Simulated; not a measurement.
How long does CCSD(T) take for C3H9Ga?

C3H9Ga (SMILES C[CH](C)[GaH2]) has 13 atoms, and is taken here as neutral and with spin multiplicity 1. A run at the CCSD(T)/def2-TZVPP level (267 basis functions) finished in 3.2 min, on 4 threads of an Arm Neoverse V2. Every run below took under five minutes.

Neighbour distances: Ga–C 1.99 Å, C–C 1.52 Å, Ga–H 1.58 Å, C–H 1.09 to 1.10 Å. Single points, computed with an electronic-structure code. Each one ran with 4 threads of an Arm Neoverse V2.

Method     Basis                       Energy (hartree)  Correlation energy (hartree)  HOMO–LUMO gap (eV)  Dipole (D)  Wall time  Notes
BLYP-D4    def2-TZVPP (267 functions)  −2044.61578       –                             3.70                –           2.1 s
revPBE-D4  def2-TZVPP (267 functions)  −2044.45724       –                             3.84                –           2.1 s
B97M-V     def2-TZVPP (267 functions)  −2044.24634       –                             4.11                –           9.0 s
r²SCAN-D4  def2-TZVPP (267 functions)  −2044.52052       –                             4.27                0.80        5.0 s      also forces
BHLYP-D4   def2-TZVPP (267 functions)  −2044.51324       –                             7.54                –           3.1 s
HSE06-D4   def2-TZVPP (267 functions)  −2044.20093       –                             4.96                –           3.3 s
PBE0-D4    def2-TZVPP (267 functions)  −2044.21030       –                             5.73                –           3.0 s
PBE-QIDH   def2-TZVPP (267 functions)  −2043.85178       –                             –                   –           5.5 s      12 frozen orbitals
MP2        def2-QZVPP (530 functions)  −2043.20847       −1.05252                      –                   –           23 s       12 frozen orbitals
RPA@PBE    def2-TZVPP (267 functions)  −2043.34793       −1.29575                      –                   –           4.8 s      12 frozen orbitals
CCSD(T)    def2-TZVPP (267 functions)  −2042.95383       −0.84413                      –                   –           3.2 min    12 frozen orbitals

With matching settings and hardware, PBE-QIDH/def2-TZVPP took about 2.7 times as long as BLYP-D4/def2-TZVPP, RPA@PBE/def2-TZVPP about 2.3 times and CCSD(T)/def2-TZVPP about 94 times. No ratio to BLYP-D4/def2-TZVPP is drawn for r²SCAN-D4/def2-TZVPP or MP2/def2-QZVPP, since the runs differ in settings.

The CCSD(T)/def2-TZVPP run was launched with:
    dft run in.yaml --threads 4 --pin off --events-out ev --progress --plain --max-ram 10444MiB

Times are wall-clock times, each measured once on a host shared with other jobs, which makes it rough. The times of the program are those of a development build of December 2026. Unless noted, its times include a search for a lower state from other starts. Results belong to these settings; their convergence is not shown here.
